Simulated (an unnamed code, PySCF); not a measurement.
# How long does CCSD(T) take for C2H11Ge2N?

C2H11Ge2N (SMILES CC[N]([GeH3])[GeH3]) has 16 atoms, and is taken here as neutral and with spin multiplicity 1. A run at the CCSD(T)/def2-SVP level (161 basis functions) finished in 71 s in the unnamed code, on 4 threads of an Arm Neoverse V1.

Neighbour distances include: Ge–N 1.85 Å, C–N 1.47 Å, C–C 1.53 Å, Ge–H 1.54 to 1.55 Å. Single points, computed with the unnamed code. Hardware for each run: 4 threads of an Arm Neoverse V1.
- MP2 (def2-TZVPP, 343 functions; 21 frozen orbitals): 13 s; energy −4288.46637 hartree, correlation energy −1.09752 hartree
- CCSD(T) (def2-SVP, 161 functions; 21 frozen orbitals): 71 s; energy −4287.70860 hartree, correlation energy −1.01773 hartree

No cost ratio is given, since the runs differ in settings.

Another geometry was used too. Neighbour distances include: Ge–N 1.82 Å, C–N 1.45 Å, C–C 1.52 Å, Ge–H 1.49 to 1.51 Å. TDDFT calculation with polarisability and fields on a grid, run with PySCF 2.14.0 (with in-house routines). Settings: def2-SVPD (224 functions); density fitting; PBE0 (6 singlets and 2 triplets). Result: lowest singlet excitation 5.46 eV, HOMO–LUMO gap 6.76 eV.

Neighbour distances include: Ge–N 1.82 Å, C–N 1.45 Å, C–C 1.52 Å, Ge–H 1.49 to 1.51 Å. Single point, run with the unnamed code. Settings: def2-SVP (161 functions); no search from other starts. r²SCAN-D4 took 3.3 s on 4 threads of an Arm Neoverse V1. Result: energy −4290.85838 hartree.

The CCSD(T)/def2-SVP run was launched with `dft run input.yaml --threads 4 --pin off --max-ram 7830MiB --events-out events.jsonl --progress --plain --runs-dir runs`.

Each time is the wall time of a single run on a host shared with other jobs, which makes it rough. The unnamed code was a development build of December 2026, and later builds may differ in speed. Unless noted, its times include a search for a lower state from other starts. The results hold for the settings shown, and need not be converged.
